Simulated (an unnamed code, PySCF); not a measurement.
C4H7: results and run times by method

C4H7 (SMILES C=[C+]CC) has 11 atoms, and is taken here with a charge of +1 and with spin multiplicity 1. A run at the PBE0-D3(BJ)/def2-TZVP level (166 basis functions) took 4.4 s in PySCF, on 1 thread of an Arm Neoverse V1.

Neighbour distances: C–C 1.28 to 1.52 Å, C–H 1.10 to 1.12 Å. Single points, run with PySCF 2.14.0 (with in-house routines). Settings: def2-TZVP (166 functions); density fitting. Each one ran with 1 thread of an Arm Neoverse V1.

Method       Energy (hartree)  HOMO–LUMO gap (eV)  Wall time
BP86-D3(BJ)  −156.33312        3.26                11 s
HF           −155.26208        12.79               1.4 s
PBE0-D3(BJ)  −156.13191        5.57                4.4 s

At the same numerical settings on the same kind of machine, PBE0-D3(BJ) took about 0.40 times as long as BP86-D3(BJ). A ratio under one can come from fewer iterations or a quieter host.

Another geometry was used too. Neighbour distances: C–C 1.26 to 1.57 Å, C–H 1.08 to 1.09 Å. Single point, run with the unnamed code. Settings: def2-SVP (91 functions); no search from other starts. r²SCAN-D4 result: energy −156.04815 hartree.

The r²SCAN-D4/def2-SVP run was launched with:
    dft run input.yaml --threads 2 --pin off --max-ram 4350MiB --events-out events.jsonl --progress --plain --runs-dir runs

Each time is the wall time of a single run on a host shared with other jobs, which makes it rough. Results belong to these settings; their convergence is not shown here.
